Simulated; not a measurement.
# How long does CCSD(T) take for C3H9F3OSiTi?

C3H9F3OSiTi (SMILES C[Si](C)(C)[O][Ti]([F])([F])[F]) has 18 atoms, and is taken here as neutral and with spin multiplicity 1. A run at the CCSD(T)/def2-TZVPP level (449 basis functions) finished in 50 s, on one NVIDIA H100 GPU and 4 threads of an AMD EPYC 7R13 (Zen 3). Every run below took under a minute.

Neighbour distances include: Ti–F 1.76 Å, Ti–O 1.74 Å, Si–O 1.68 Å, Si–C 1.86 Å. Single points, run with an electronic-structure code. Each run used one NVIDIA H100 GPU and 4 threads of an AMD EPYC 7R13 (Zen 3).

| Method | Basis | Energy (hartree) | Correlation energy (hartree) | HOMO–LUMO gap (eV) | Dipole (D) | Wall time | Notes |
| --- | --- | --- | --- | --- | --- | --- | --- |
| LDA | def2-TZVPP (449 functions) | −1627.32503 | – | 4.23 | – | 2.7 s |  |
| revPBE-D4 | def2-TZVPP (449 functions) | −1633.79465 | – | 4.41 | – | 2.4 s |  |
| B97M-V | def2-TZVPP (449 functions) | −1633.66491 | – | 4.76 | – | 5.5 s |  |
| r²SCAN-D4 | def2-TZVPP (449 functions) | −1633.80456 | – | 4.69 | 3.54 | 3.4 s | also forces |
| CAM-B3LYP-D4 | def2-TZVPP (449 functions) | −1633.96282 | – | 9.14 | – | 2.9 s |  |
| HSE06-D4 | def2-TZVPP (449 functions) | −1633.20069 | – | 5.86 | – | 4.4 s |  |
| PBE0-D4 | def2-TZVPP (449 functions) | −1633.23929 | – | 6.65 | – | 3.8 s |  |
| B2PLYP | def2-TZVPP (449 functions) | −1633.47101 | – | – | – | 8.0 s | 17 frozen orbitals |
| MP2 | def2-QZVPP (832 functions) | −1632.24795 | −2.23731 | – | – | 11 s | 17 frozen orbitals |
| RPA@PBE | def2-TZVPP (449 functions) | −1633.04319 | −3.25599 | – | – | 6.5 s | 17 frozen orbitals |
| CCSD(T) | def2-TZVPP (449 functions) | −1632.15899 | −2.19580 | – | – | 50 s | 17 frozen orbitals |

No ratio to LDA/def2-TZVPP is drawn for the higher levels, because of different settings or a GPU on a shared host.

The CCSD(T)/def2-TZVPP run was launched with `dft run in.yaml --threads 4 --pin off --events-out ev --progress --plain --max-ram 46080MiB --backend cuda --devices 0, --max-vram 37GiB`.

Each time is the wall time of a single run on a host shared with other jobs, which makes it rough. Other jobs may have used the GPU too. The program was a development build of December 2026, and later builds may differ in speed. Unless noted, its times include a search for a lower state from other starts. Results belong to these settings; their convergence is not shown here.
